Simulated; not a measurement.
# The cost of calculations on CH3NaSeSi

CH3NaSeSi has 7 atoms, and is taken here as neutral and with spin multiplicity 1. A run at the r²SCAN-D4/def2-SVP level (94 basis functions) needed 6.6 s, on 1 thread of an AMD EPYC (Zen 3). Every run below took under ten seconds.

Neighbour distances include: Si–Se 2.39 Å, Na–Se 2.87 Å, C–Se 1.98 Å, Na–Si 3.00 Å. No bond of normal length joins CHNaSeSi, H and H, which come within 0.80 Å. Single points, run with an electronic-structure code. Each one ran with 1 thread of an AMD EPYC (Zen 3).

| Method | Basis | Energy (hartree) | Wall time | Notes |
| --- | --- | --- | --- | --- |
| r²SCAN-D4 | def2-SVP (94 functions) | −2892.55071 | 6.6 s | no search from other starts |
| HF | STO-3G (44 functions) | −2857.91904 | 1.1 s |  |

No cost ratio is given, since the runs differ in settings.

The r²SCAN-D4/def2-SVP run was launched with `dft run input.yaml --threads 1 --pin off --max-ram 2610MiB --events-out events.jsonl --progress --plain --runs-dir runs`.

Each time is the wall time of a single run on a shared host, where other jobs can slow it. The times of the program are those of a development build of December 2026. Unless noted, its times include a search for a lower state from other starts. Results belong to these settings; their convergence is not shown here.
